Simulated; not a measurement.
How long does r²SCAN0 take for C10H18ClHfN?

C10H18ClHfN has 31 atoms, and is taken here as neutral and with spin multiplicity 3, which need not be its ground state. A run at the r²SCAN0/def2-TZVP level (526 basis functions) finished in 15 s, on one NVIDIA H100 GPU and 11 threads of an AMD EPYC 7R13 (Zen 3). Every run below took under a minute.

Neighbour distances include: Hf–Cl 2.39 Å, Hf–N 2.03 Å, Hf–C 2.24 to 3.11 Å, C–N 1.44 Å. Single points, computed with an electronic-structure code. Settings: core potential. Each run used one NVIDIA H100 GPU and 11 threads of an AMD EPYC 7R13 (Zen 3).

Method   Basis                      Energy (hartree)  Dipole (D)  Wall time  Notes
r²SCAN0  def2-TZVP (526 functions)  −954.68736        6.02        15 s       restricted open-shell; also forces
ωB97     def2-SVP (294 functions)   −954.30889        –           2.7 s      unrestricted; no search from other starts

No cost ratio is given, since the runs differ in settings.

The r²SCAN0/def2-TZVP run was launched with:
    dft run in.yaml --threads 11 --pin off --events-out ev --progress --plain --max-ram 120832MiB --backend cuda --devices 0, --max-vram 75GiB

Each time is the wall time of a single run on a host shared with other jobs, which makes it rough. The program was a development build of December 2026, and later builds may differ in speed. Unless noted, its times include a search for a lower state from other starts. The results hold for the settings shown, and need not be converged.
